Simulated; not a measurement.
# C4H7NOSi at 3 levels of theory: results, times and hardware

C4H7NOSi (SMILES N[Si]1(O)C=CC=C1) has 14 atoms, and is taken here as neutral and with spin multiplicity 1. A run at the CCSD(T)/def2-SVP level (137 basis functions) finished in 33 s, on 2 threads of an Intel Xeon at 2.7 GHz. Every run below took under a minute.

Neighbour distances include: Si–O 1.67 Å, Si–N 1.72 Å, Si–C 1.88 Å, C–C 1.35 to 1.49 Å. Single points, run with an electronic-structure code. Hardware for each run: 2 threads of an Intel Xeon at 2.7 GHz.
- MP2 (def2-TZVPP, 326 functions; 11 frozen orbitals): 16 s; energy −575.17367 hartree, correlation energy −1.19591 hartree
- CCSD(T) (def2-SVP, 137 functions; 11 frozen orbitals): 33 s; energy −574.58359 hartree, correlation energy −1.05178 hartree

No cost ratio is given, since the runs differ in settings.

Another geometry was used too. Neighbour distances include: Si–O 1.64 Å, Si–N 1.72 Å, Si–C 1.89 Å, C–C 1.34 to 1.46 Å. Single point, run with an electronic-structure code. Settings: def2-SVP (137 functions); no search from other starts. r²SCAN-D4 took 2.6 s on 2 threads of an Intel Xeon at 2.7 GHz. Result: energy −575.65310 hartree, HOMO–LUMO gap 3.48 eV.

The CCSD(T)/def2-SVP run was launched with `dft run input.yaml --threads 2 --pin off --max-ram 5220MiB --events-out events.jsonl --progress --plain --runs-dir runs`.

Each time is the wall time of a single run on a host shared with other jobs, which makes it rough. The times of the program are those of a development build of December 2026. Unless noted, its times include a search for a lower state from other starts. Results belong to these settings; their convergence is not shown here.
